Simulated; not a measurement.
# PdCd at 2 levels of theory: results, times and hardware

The system is a crystal of composition PdCd. A run at the r²SCAN level (4 atoms, 12×12×12 k mesh) finished in 63 s, on 1 thread of an Intel Xeon Platinum 8259CL (Cascade Lake). Every run below took under five minutes.

Cell: 4 atoms, space group I4_1/amd, edges of 5.160 Å, angles of 133.9°, 133.9° and 67.3°, 17.55 Å³ per atom. Single points with forces and stress, run with an electronic-structure code. Settings: a 12×12×12 k mesh; no spin polarisation. Each one ran with 1 thread of an Intel Xeon Platinum 8259CL (Cascade Lake).

| Method | Basis | Gap (eV) | Pressure (GPa) | Wall time | Notes |
| --- | --- | --- | --- | --- | --- |
| PBE | PAW, 420 eV | none | 0.0 | 1.7 min | also bands on a path, DOS, Bader charges and populations |
| r²SCAN | PAW, 500 eV | none | −3.7 | 63 s |  |

No ratio is drawn from the two times, since the runs differ in settings.

The r²SCAN run was launched with `dft run input.yaml --threads 1 --pin off --max-ram 2560MiB --backend cpu --events-out ev --progress --plain --runs-dir out`.

Each time is the wall time of a single run on a shared host, where other jobs can slow it. The program was a development build of December 2026, and later builds may differ in speed. Results belong to these settings; their convergence is not shown here.
